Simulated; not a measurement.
# C4H4BrN: results and run times by method

C4H4BrN (SMILES N#CC=CCBr) has 10 atoms, and is taken here as neutral and with spin multiplicity 1. A run at the CCSD(T)/def2-SVP level (122 basis functions) finished in 29 s, on 2 threads of an Intel Xeon at 2.7 GHz.

Neighbour distances: C–Br 1.95 Å, C–N 1.16 Å, C–C 1.34 to 1.48 Å, C–H 1.09 to 1.10 Å. Single points, run with an electronic-structure code. Hardware for each run: 2 threads of an Intel Xeon at 2.7 GHz.

| Method | Basis | Energy (hartree) | Correlation energy (hartree) | Wall time | Notes |
| --- | --- | --- | --- | --- | --- |
| MP2 | def2-TZVPP (259 functions) | −2781.81196 | −1.09657 | 13 s | 14 frozen orbitals |
| CCSD(T) | def2-SVP (122 functions) | −2781.13787 | −0.97606 | 29 s | 14 frozen orbitals |

No ratio is drawn from the two times, since the runs differ in settings.

Another geometry was used too. Neighbour distances: C–Br 1.98 Å, C–N 1.15 Å, C–C 1.33 to 1.48 Å, C–H 1.08 to 1.09 Å. Single point, run with an electronic-structure code. Settings: def2-SVP (122 functions); no search from other starts. r²SCAN-D4 took 2.6 s on 2 threads of an Intel Xeon at 2.7 GHz. Result: energy −2783.09803 hartree.

The CCSD(T)/def2-SVP run was launched with `dft run input.yaml --threads 2 --pin off --max-ram 4350MiB --events-out events.jsonl --progress --plain --runs-dir runs`.

Times are wall-clock times, each measured once on a host shared with other jobs, which makes it rough. The program was a development build of December 2026, and later builds may differ in speed. Unless noted, its times include a search for a lower state from other starts. Results belong to these settings; their convergence is not shown here.
